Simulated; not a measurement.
ZnN2H3SF: results and run times by method

ZnN2H3SF (SMILES NS[NH][Zn][F]) has 8 atoms, and is taken here as neutral and with spin multiplicity 1. A run at the r²SCAN-D4/def2-SVP level (106 basis functions) needed 2.2 s, on 2 threads of an Arm Neoverse V1. Every run below took under ten seconds.

Neighbour distances: Zn–F 1.80 Å, Zn–N 2.01 Å, N–S 1.64 to 1.66 Å, N–H 1.01 Å. Single points, run with an electronic-structure code. Hardware for each run: 2 threads of an Arm Neoverse V1.

Method     Basis                     Energy (hartree)  Wall time  Notes
r²SCAN-D4  def2-SVP (106 functions)  −2388.02044       2.2 s      no search from other starts
HF         STO-3G (45 functions)     −2357.69985       2.2 s

No cost ratio is given, since the runs differ in settings.

The r²SCAN-D4/def2-SVP run was launched with:
    dft run input.yaml --threads 2 --pin off --max-ram 4350MiB --events-out events.jsonl --progress --plain --runs-dir runs

Times are wall-clock times, each measured once on a shared host, where other jobs can slow it. The program was a development build of December 2026, and later builds may differ in speed. Unless noted, its times include a search for a lower state from other starts. The results hold for the settings shown, and need not be converged.
